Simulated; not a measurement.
# Timings for C2H5FGe: r²SCAN and PBE0

C2H5FGe (SMILES C[CH2][Ge][F]) has 9 atoms, and is taken here as neutral and with spin multiplicity 3, which need not be its ground state. A run at the PBE0/def2-TZVPD level (213 basis functions) finished in 17 s, on 2 threads of an Intel Xeon at 2.5 GHz (Skylake/Cascade Lake). Every run below took under a minute.

Neighbour distances: Ge–F 1.77 Å, Ge–C 1.99 Å, C–C 1.52 Å, C–H 1.10 to 1.11 Å. Single point, run with an electronic-structure code. Settings: def2-TZVPD (213 functions); unrestricted. PBE0 took 17 s on 2 threads of an Intel Xeon at 2.5 GHz (Skylake/Cascade Lake). Result: energy −2255.63244 hartree.

Another geometry was used too. Neighbour distances: Ge–F 1.82 Å, Ge–C 2.05 Å, C–C 1.53 Å, C–H 1.09 to 1.10 Å. Single point, computed with an electronic-structure code. Settings: def2-SVP (99 functions); unrestricted; no search from other starts. r²SCAN-D4 took 5.1 s on 2 threads of an Intel Xeon at 2.5 GHz (Skylake/Cascade Lake). Result: energy −2255.51595 hartree.

The PBE0/def2-TZVPD run was launched with `dft run input.yaml --threads 2 --pin off --max-ram 4350MiB --events-out events.jsonl --progress --plain --runs-dir runs`.

Each time is the wall time of a single run on a host shared with other jobs, which makes it rough. The times of the program are those of a development build of December 2026. Unless noted, its times include a search for a lower state from other starts. Results belong to these settings; their convergence is not shown here.
